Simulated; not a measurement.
# What LDA and CCSD(T) cost for CH3InO

CH3InO (SMILES O=[CH][InH2]) has 6 atoms, and is taken here as neutral and with spin multiplicity 1. A run at the CCSD(T)/def2-TZVPP level (154 basis functions) needed 34 s, on 2 threads of an Arm Neoverse V1. Every run below took under a minute.

Neighbour distances: In–C 2.21 Å, C–O 1.21 Å, In–H 1.72 Å, C–H 1.12 Å. Single points, run with an electronic-structure code. Settings: core potential. Each one ran with 2 threads of an Arm Neoverse V1.

| Method | Basis | Energy (hartree) | Correlation energy (hartree) | HOMO–LUMO gap (eV) | Dipole (D) | Wall time | Notes |
| --- | --- | --- | --- | --- | --- | --- | --- |
| LDA | def2-TZVPP (154 functions) | −304.01716 | – | 2.35 | – | 0.95 s |  |
| revPBE-D4 | def2-TZVPP (154 functions) | −305.28114 | – | 2.53 | – | 1.6 s |  |
| B97M-V | def2-TZVPP (154 functions) | −305.23214 | – | 2.73 | – | 7.0 s |  |
| r²SCAN-D4 | def2-TZVPP (154 functions) | −305.25906 | – | 2.95 | 2.07 | 3.5 s | also forces |
| HSE06-D4 | def2-TZVPP (154 functions) | −305.11359 | – | 3.65 | – | 2.3 s |  |
| PBE0-D4 | def2-TZVPP (154 functions) | −305.12082 | – | 4.41 | – | 2.1 s |  |
| ωB97X-V | def2-TZVPP (154 functions) | −305.19056 | – | 8.43 | – | 6.5 s |  |
| PBE-QIDH | def2-TZVPP (154 functions) | −304.89184 | – | – | – | 3.9 s | 6 frozen orbitals |
| MP2 | def2-QZVPP (286 functions) | −304.57038 | −0.89352 | – | – | 9.0 s | 6 frozen orbitals |
| RPA@PBE | def2-TZVPP (154 functions) | −304.66426 | −1.04484 | – | – | 4.9 s | 6 frozen orbitals |
| CCSD(T) | def2-TZVPP (154 functions) | −304.38602 | −0.71592 | – | – | 34 s | 6 frozen orbitals |

With matching settings and hardware, PBE-QIDH/def2-TZVPP took about 2.5 times as long as revPBE-D4/def2-TZVPP, RPA@PBE/def2-TZVPP about 3.1 times and CCSD(T)/def2-TZVPP about 22 times. No ratio to revPBE-D4/def2-TZVPP is drawn for r²SCAN-D4/def2-TZVPP or MP2/def2-QZVPP, since the runs differ in settings.

The CCSD(T)/def2-TZVPP run was launched with `dft run in.yaml --threads 2 --pin off --events-out ev --progress --plain --max-ram 4352MiB`.

Times are wall-clock times, each measured once on a shared host, where other jobs can slow it. The times of the program are those of a development build of December 2026. Unless noted, its times include a search for a lower state from other starts. Results belong to these settings; their convergence is not shown here.
